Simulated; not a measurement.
# Timings for AlBSi: PBE, CCSDT(Q) and more

AlBSi has 3 atoms, and is taken here with a charge of +1 and with spin multiplicity 4, which need not be its ground state. A run at the CCSDT(Q)/cc-pVTZ level (98 basis functions) took 22 s, on one NVIDIA H100 GPU and 2 threads of an AMD EPYC 7R13 (Zen 3). Every run below took under a minute.

Neighbour distances: Al–Si 2.51 Å, B–Si 1.84 Å. Single points, run with an electronic-structure code. Settings: cc-pVTZ (98 functions).

| Method | Energy (hartree) | Correlation energy (hartree) | Wall time | Hardware | Notes |
| --- | --- | --- | --- | --- | --- |
| PBE | −555.99816 | – | 2.5 s | 1 × NVIDIA H100 + 2 threads, AMD EPYC 7R13 (Zen 3) | unrestricted |
| r²SCAN | −556.24466 | – | 4.2 s | 1 × NVIDIA H100 + 2 threads, AMD EPYC 7R13 (Zen 3) | unrestricted |
| HF | −555.14918 | – | 6.5 s | 1 thread, AMD EPYC 7R13 (Zen 3) | unrestricted |
| B3LYP | −556.35843 | – | 2.0 s | 1 × NVIDIA H100 + 2 threads, AMD EPYC 7R13 (Zen 3) | unrestricted |
| PBE0 | −556.04662 | – | 2.1 s | 1 × NVIDIA H100 + 2 threads, AMD EPYC 7R13 (Zen 3) | unrestricted |
| ωB97M-V | −556.27768 | – | 2.7 s | 1 × NVIDIA H100 + 2 threads, AMD EPYC 7R13 (Zen 3) | unrestricted |
| B2PLYP | −556.05576 | – | 2.8 s | 1 × NVIDIA H100 + 2 threads, AMD EPYC 7R13 (Zen 3) | 11 frozen orbitals; unrestricted |
| RPA@PBE | −555.49929 | −0.38220 | 8.5 s | 1 × NVIDIA H100 + 2 threads, AMD EPYC 7R13 (Zen 3) | 11 frozen orbitals; unrestricted |
| CCSD(T) | −555.36490 | −0.21901 | 11 s | 1 × NVIDIA H100 + 2 threads, AMD EPYC 7R13 (Zen 3) | 11 frozen orbitals; restricted open-shell |
| CCSDT(Q) | −555.36848 | −0.22259 | 22 s | 1 × NVIDIA H100 + 2 threads, AMD EPYC 7R13 (Zen 3) | 11 frozen orbitals; restricted open-shell |

No ratio to PBE is drawn for the higher levels, because of different settings or searches for a lower state. CCSDT(Q) lies 3.58 millihartree below CCSD(T). The T1 diagnostic reaches 0.046, so coupled cluster is less dependable here than usual.

The CCSDT(Q) run was launched with `dft run in.yaml --threads 2 --pin off --events-out ev --progress --plain --max-ram 16896MiB --backend cuda --devices 0, --max-vram 18GiB`.

Times are wall-clock times, each measured once on a host shared with other jobs, which makes it rough. Other jobs may have used the GPU too. The times of the program are those of a development build of December 2026. Unless noted, its times include a search for a lower state from other starts. Results belong to these settings; their convergence is not shown here.
